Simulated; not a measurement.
How long does PBE0 take for Cu2Sn?

Cu2Sn has 3 atoms, and is taken here with a charge of +1 and with spin multiplicity 2. A run at the PBE0-D4/def2-TZVP level (140 basis functions) needed 4.8 s, on 4 threads of an Arm Neoverse V1, building on an earlier run.

Neighbour distances: Cu–Sn 2.49 Å, Cu–Cu 2.56 Å. Single points, computed with an electronic-structure code. Settings: def2-TZVP (140 functions); unrestricted; no search from other starts; core potential; started from an earlier run. Each one ran with 4 threads of an Arm Neoverse V1.

Method     Energy (hartree)  Wall time
PBE-D4     −3494.66256       3.0 s
r²SCAN-D4  −3495.18728       7.5 s
PBE0-D4    −3494.65046       4.8 s

No ratio to PBE-D4 is drawn for r²SCAN-D4 or PBE0-D4, because of a start from an earlier run.

The PBE0-D4 run was launched with:
    dft run in.yaml --threads 4 --pin off --events-out ev --progress --plain --max-ram 3916MiB

Times are wall-clock times, each measured once on a shared host, where other jobs can slow it. The times of the program are those of a development build of December 2026. Results belong to these settings; their convergence is not shown here.
